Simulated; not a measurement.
# Timings for Ga15N15Cl: PBE, HSE06 and more

The system is a supercell of composition Ga15N15Cl with a charge of −1 per cell. A run at the HSE06 level (31 atoms, 1×1×1 shifted k mesh) took 21 s, on 8 threads of an Intel Xeon 6975P-C (Granite Rapids), building on an earlier run.

Cell: 31 atoms, edges of 6.437, 6.437 and 10.487 Å, angles of 90°, 90° and 120°, 12.14 Å³ per atom. Single points with forces, run with an electronic-structure code. Settings: a 1×1×1 shifted k mesh; no spin polarisation. Each run used 8 threads of an Intel Xeon 6975P-C (Granite Rapids).

| Method | Basis | Gap (eV) | Largest force (eV/Å) | Wall time | Notes |
| --- | --- | --- | --- | --- | --- |
| LDA | PAW (an earlier set), 420 eV | 3.29 | 0.335 | 2.1 s |  |
| PBE | PAW (an earlier set), 550 eV | 3.34 | 0.030 | 3.5 s |  |
| r²SCAN | PAW (an earlier set), 500 eV | 3.80 | 0.298 | 3.8 s |  |
| HSE06 | PAW (an earlier set), 420 eV | 4.83 | 0.324 | 21 s | started from an earlier run; also populations and analysis of states |

No ratio to PBE is drawn for r²SCAN or HSE06, since the runs differ in settings. From LDA to HSE06 the gap goes from 3.29 to 4.83 eV. At one k point in this cell, the results of HSE06 may be off.

The HSE06 run was launched with `dft run input.yaml --threads 8 --pin off --max-ram 18841MiB --backend cpu --events-out ev --progress --plain --runs-dir out`.

Each time is the wall time of a single run on a host shared with other jobs, which makes it rough. The program was a development build of December 2026, and later builds may differ in speed. Gaps lie between the cell's highest filled and lowest empty level on the k mesh. The 1×1×1 mesh is coarse, and a denser one would cost more. The results hold for the settings shown, and need not be converged.
